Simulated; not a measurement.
# The cost of calculations on In9P8

In9P8 has 17 atoms, and is taken here with a charge of +1 and with spin multiplicity 1. A run at the RPA@PBE/def2-SVP level (378 basis functions) needed 20 s, on one NVIDIA H100 GPU and 2 threads of an AMD EPYC 7R13 (Zen 3), building on an earlier run. Every run below took under a minute.

Neighbour distances: In–In 3.13 to 3.53 Å, In–P 2.47 to 3.09 Å, P–P 2.13 to 2.27 Å. Single points, run with an electronic-structure code. Settings: no search from other starts; core potential; started from an earlier run. Hardware for each run: one NVIDIA H100 GPU and 2 threads of an AMD EPYC 7R13 (Zen 3).

| Method | Basis | Energy (hartree) | Correlation energy (hartree) | HOMO–LUMO gap (eV) | Wall time | Notes |
| --- | --- | --- | --- | --- | --- | --- |
| PBE-D4 | def2-SVP (378 functions) | −4440.37005 | – | 0.78 | 7.0 s |  |
| r²SCAN-D4 | def2-TZVP (746 functions) | −4442.90703 | – | 0.90 | 13 s | density fitting |
| PBE0-D4 | def2-SVP (378 functions) | −4440.52405 | – | 1.85 | 9.5 s |  |
| MP2 | def2-SVP (378 functions) | −4429.76938 | −1.74538 | – | 12 s | 76 frozen orbitals |
| RPA@PBE | def2-SVP (378 functions) | −4430.58227 | −2.79767 | – | 20 s | 76 frozen orbitals |

No ratio to PBE-D4/def2-SVP is drawn for the higher levels, because of different settings or a start from an earlier run.

The RPA@PBE/def2-SVP run was launched with `dft run in.yaml --threads 2 --pin off --events-out ev --progress --plain --max-ram 32768MiB --backend cuda --devices 0, --max-vram 18GiB`.

Each time is the wall time of a single run on a shared host, where other jobs can slow it. Other jobs may have used the GPU too. The program was a development build of December 2026, and later builds may differ in speed. Results belong to these settings; their convergence is not shown here.
